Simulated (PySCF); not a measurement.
The cost of calculations on Ge2PH7

Ge2PH7 (SMILES [PH2][GeH2][GeH3]) has 10 atoms, and is taken here as neutral and with spin multiplicity 1. An NMR calculation at the B3LYP/pcSseg-2 level (267 basis functions) finished in 61 s in PySCF, on 1 thread of an Arm Neoverse N1. Every run below took under five minutes.

Neighbour distances: Ge–Ge 2.42 Å, Ge–P 2.33 Å, Ge–H 1.54 Å, P–H 1.43 Å. NMR calculations, computed with PySCF 2.14.0 (with in-house routines). Settings: pcSseg-2 (267 functions); density fitting. Each one ran with 1 thread of an Arm Neoverse N1.

Method     Mean H shielding (ppm)  HOMO–LUMO gap (eV)  Wall time
OPBE       27.88                   5.22                74 s
PBE        27.82                   5.06                74 s
B3LYP      28.15                   6.43                61 s
BHandHLYP  28.33                   8.60                67 s
PBE0       27.99                   6.89                68 s

At the same numerical settings on the same kind of machine, PBE0 took about as long as PBE.

Times are wall-clock times, each measured once on a host shared with other jobs, which makes it rough. The results hold for the settings shown, and need not be converged.
